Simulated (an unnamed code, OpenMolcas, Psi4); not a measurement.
# How long does CCSD(T) take for GaNH2F2?

GaNH2F2 (SMILES [NH2][Ga]([F])[F]) has 6 atoms, and is taken here as neutral and with spin multiplicity 3, which need not be its ground state. A run at the CCSD(T)/cc-pVDZ level (79 basis functions) took 80 s in the unnamed code, on 1 thread of an Arm Neoverse V2.

Neighbour distances: Ga–F 1.74 Å, Ga–N 1.79 Å, N–H 1.01 Å. Single points, run with the unnamed code. Settings: cc-pVDZ (79 functions); unrestricted. Hardware for each run: 1 thread of an Arm Neoverse V2.

| Method | Energy (hartree) | Correlation energy (hartree) | Wall time | Notes |
| --- | --- | --- | --- | --- |
| PBE | −2179.83531 | – | 14 s |  |
| SVWN5 | −2175.64153 | – | 8.1 s |  |
| r²SCAN | −2180.26052 | – | 31 s |  |
| HF | −2177.64634 | – | 7.8 s |  |
| HSE06 | −2179.86226 | – | 14 s |  |
| PBE0 | −2179.87285 | – | 16 s |  |
| ωB97M-V | −2180.19745 | – | 2.3 min |  |
| B2PLYP | −2179.77154 | – | 17 s | 12 frozen orbitals |
| MP2 | −2178.24242 | −0.59608 | 5.1 s | 12 frozen orbitals |
| RPA@PBE | −2178.52187 | −0.97656 | 32 s | 12 frozen orbitals |
| CCSD(T) | −2178.27849 | −0.63215 | 80 s | 12 frozen orbitals |

No ratio to PBE is drawn for the higher levels, because of different settings or searches for a lower state. MP2 gives 94 % of the correlation energy of CCSD(T).

The geometry is the same as above. Single points, computed with Psi4 1.11. Settings: cc-pVDZ (79 functions); unrestricted.

| Method | Energy (hartree) | Correlation energy (hartree) | Dipole (D) | Notes |
| --- | --- | --- | --- | --- |
| PBE | −2179.83530 | – | 5.40 |  |
| r²SCAN | −2180.26048 | – | 6.22 | also forces |
| HF | −2177.64634 | – | 8.09 |  |
| B3LYP | −2180.42693 | – | 6.21 | also forces |
| DSD-PBEP86 | −2179.07499 | – | – | 12 frozen orbitals; density fitting for correlation |
| MP2 | −2178.24242 | −0.59608 | – | 12 frozen orbitals |
| MP3 | −2178.24921 | −0.60287 | – | 12 frozen orbitals |
| CCSD(T) | −2178.27849 | −0.63215 | – | 12 frozen orbitals |

MP2 gives 94 % of the correlation energy of CCSD(T). The T1 diagnostic reaches 0.045, so coupled cluster is less dependable here than usual.

The geometry is the same as above. Single points, computed with OpenMolcas 26.06. Settings: cc-pVDZ (79 functions). Each run used 1 thread of an Arm Neoverse V1.

| Method | Energy (hartree) | Dipole (D) | Notes |
| --- | --- | --- | --- |
| PBE | −2179.83530 | 5.40 | unrestricted |
| r²SCAN | −2180.26043 | 6.22 | unrestricted |
| HF | −2177.64634 | 8.09 | unrestricted |
| PBE0 | −2179.87285 | 6.49 | unrestricted |
| CCSD(T) | −2178.27848 | – | 12 frozen orbitals; restricted open-shell |

The CCSD(T) (unnamed code) run was launched with `dft run job.yaml --threads 1 --pin off --max-ram 3480MiB --events-out events.jsonl --progress --plain --runs-dir runs`.

Each time is the wall time of a single run on a shared host, where other jobs can slow it. The times of the unnamed code are those of a development build of December 2026. Unless noted, its times include a search for a lower state from other starts. The results hold for the settings shown, and need not be converged.
